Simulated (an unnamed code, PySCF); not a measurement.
# What CCSD(T) cost for C4H10O2

C4H10O2 (SMILES COCCCO) has 16 atoms, and is taken here as neutral and with spin multiplicity 1. A run at the CCSD(T)/def2-SVP level (134 basis functions) needed 63 s in the unnamed code, on 2 threads of an Intel Xeon at 2.5 GHz (Skylake/Cascade Lake).

Neighbour distances: C–O 1.40 to 1.41 Å, C–C 1.53 Å, O–H 0.97 Å, C–H 1.09 to 1.10 Å. NMR calculations, run with PySCF 2.14.0 (with in-house routines). Settings: density fitting. Each one ran with 1 thread of an Arm Neoverse V1.
- PBE (6-31G*, 104 functions): mean C shielding 132.9 ppm, mean H shielding 29.12 ppm, HOMO–LUMO gap 6.62 eV
- B97-2 (pcSseg-1, 152 functions; continuum solvent, chloroform): mean C shielding 124.6 ppm, mean H shielding 28.55 ppm, HOMO–LUMO gap 8.84 eV

Another geometry was used too. Neighbour distances: C–O 1.40 to 1.41 Å, C–C 1.51 to 1.52 Å, O–H 0.97 Å, C–H 1.10 to 1.11 Å. Single points, run with the unnamed code. Each one ran with 2 threads of an Intel Xeon at 2.5 GHz (Skylake/Cascade Lake).
- MP2 (def2-TZVPP, 326 functions; 6 frozen orbitals): 29 s; energy −308.29898 hartree, correlation energy −1.17762 hartree
- CCSD(T) (def2-SVP, 134 functions; 6 frozen orbitals): 63 s; energy −307.80086 hartree, correlation energy −1.03428 hartree

No cost ratio is given, since the runs differ in settings.

Neighbour distances: C–O 1.40 to 1.41 Å, C–C 1.53 Å, O–H 0.97 Å, C–H 1.09 to 1.10 Å. Single point, run with the unnamed code. Settings: def2-SVP (134 functions); no search from other starts. r²SCAN-D4 took 6.0 s on 2 threads of an Intel Xeon at 2.5 GHz (Skylake/Cascade Lake). Result: energy −308.46184 hartree, HOMO–LUMO gap 7.15 eV.

The CCSD(T)/def2-SVP run was launched with `dft run input.yaml --threads 2 --pin off --max-ram 5220MiB --events-out events.jsonl --progress --plain --runs-dir runs`.

Each time is the wall time of a single run on a shared host, where other jobs can slow it. The times of the unnamed code are those of a development build of December 2026. Unless noted, its times include a search for a lower state from other starts. The results hold for the settings shown, and need not be converged.
